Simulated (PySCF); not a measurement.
# The cost of calculations on C2H6N4Ra

C2H6N4Ra has 13 atoms, and is taken here as neutral and with spin multiplicity 1. A run at the CAM-B3LYP level (154 basis functions) took 9.3 s in PySCF, on 4 threads of an Arm Neoverse V1, building on an earlier run. Every run below took under a minute.

Neighbour distances include: Ra–N 2.76 Å, Ra–C 3.14 Å, C–N 1.34 Å, N–H 1.03 Å. Single points with forces, run with PySCF 2.14.0. Settings: Ra CRENBL with ECP78, N def2-SVP, C def2-SVP, H def2-SVP (154 functions); density fitting; started from an earlier run. Hardware for each run: 4 threads of an Arm Neoverse V1.
- BLYP: 6.9 s; energy −322.64923 hartree, HOMO–LUMO gap 2.86 eV
- r²SCAN: 11 s; energy −322.63617 hartree, HOMO–LUMO gap 3.75 eV
- CAM-B3LYP: 9.3 s; energy −322.61443 hartree, HOMO–LUMO gap 6.64 eV
- ωB97X: 9.2 s; energy −322.71031 hartree, HOMO–LUMO gap 8.69 eV

No ratio to BLYP is drawn for r²SCAN, CAM-B3LYP or ωB97X, because of a start from an earlier run.

The CAM-B3LYP run was launched with `OMP_NUM_THREADS=4 python run.py`.

Times are wall-clock times, each measured once on a shared host, where other jobs can slow it. The results hold for the settings shown, and need not be converged.
